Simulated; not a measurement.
# How long does BHLYP take for CH6AlNOSi?

CH6AlNOSi has 11 atoms, and is taken here as neutral and with spin multiplicity 1. A geometry optimisation at the BHLYP/def2-SVP level (108 basis functions) needed 2.2 min, on 2 threads of an Intel Xeon at 2.5 GHz (Skylake/Cascade Lake). Every run below took under five minutes.

Neighbour distances at the start include: Al–Si 2.66 Å, Si–O 1.79 Å, Al–O 1.90 Å, Si–C 1.83 Å. Geometry optimisations, run with an electronic-structure code. Settings: def2-SVP (108 functions).
- PBE-D4: 22 s on 4 threads of an Intel Xeon Platinum 8259CL (Cascade Lake); energy −702.89888 hartree, dipole 3.87 D
- BHLYP: 2.2 min on 2 threads of an Intel Xeon at 2.5 GHz (Skylake/Cascade Lake); energy −703.28640 hartree, dipole 3.84 D

No cost ratio is given, since the runs differ in hardware and settings.

The BHLYP run was launched with `dft run input.yaml --threads 2 --pin off --max-ram 3072MiB --backend cpu --events-out ev --progress --plain --runs-dir out`.

Times are wall-clock times, each measured once on a host shared with other jobs, which makes it rough. The times of the program are those of a development build of December 2026. Unless noted, its times include a search for a lower state from other starts. The results hold for the settings shown, and need not be converged.
